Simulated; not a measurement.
# How long does HSE06 take for TaSi15O32?

The system is a supercell of composition TaSi15O32 with a charge of −1 per cell. A run at the HSE06 level (48 atoms, 1×1×1 k mesh) needed 13 s, on 8 threads of an Intel Xeon 6975P-C (Granite Rapids), building on an earlier run. Every run below took under a minute.

Cell: 48 atoms, edges of 10.098 Å, angles of 119.6°, 119.6° and 90.7°, 15.27 Å³ per atom. Single points with forces, run with an electronic-structure code. Settings: no spin polarisation. Each one ran with 8 threads of an Intel Xeon 6975P-C (Granite Rapids).

| Method | Basis | k mesh | Gap (eV) | Largest force (eV/Å) | Wall time | Notes |
| --- | --- | --- | --- | --- | --- | --- |
| PBE | PAW (an earlier set), 420 eV | 2×2×2 shifted | 3.47 | 0.089 | 8.7 s | started from an earlier run; also populations and analysis of states |
| r²SCAN | PAW (an earlier set), 500 eV | 1×1×1 | 3.89 | 0.484 | 3.2 s |  |
| HSE06 | PAW (an earlier set), 420 eV | 1×1×1 | 4.80 | 0.955 | 13 s | started from an earlier run; also populations and analysis of states |

No ratio to PBE is drawn for r²SCAN or HSE06, since the runs differ in settings.

The HSE06 run was launched with `dft run input.yaml --threads 8 --pin off --max-ram 18841MiB --backend cpu --events-out ev --progress --plain --runs-dir out`.

Times are wall-clock times, each measured once on a shared host, where other jobs can slow it. The times of the program are those of a development build of December 2026. Gaps lie between the cell's highest filled and lowest empty level on the k mesh. The 1×1×1 mesh is coarse, and a denser one would cost more. The results hold for the settings shown, and need not be converged.
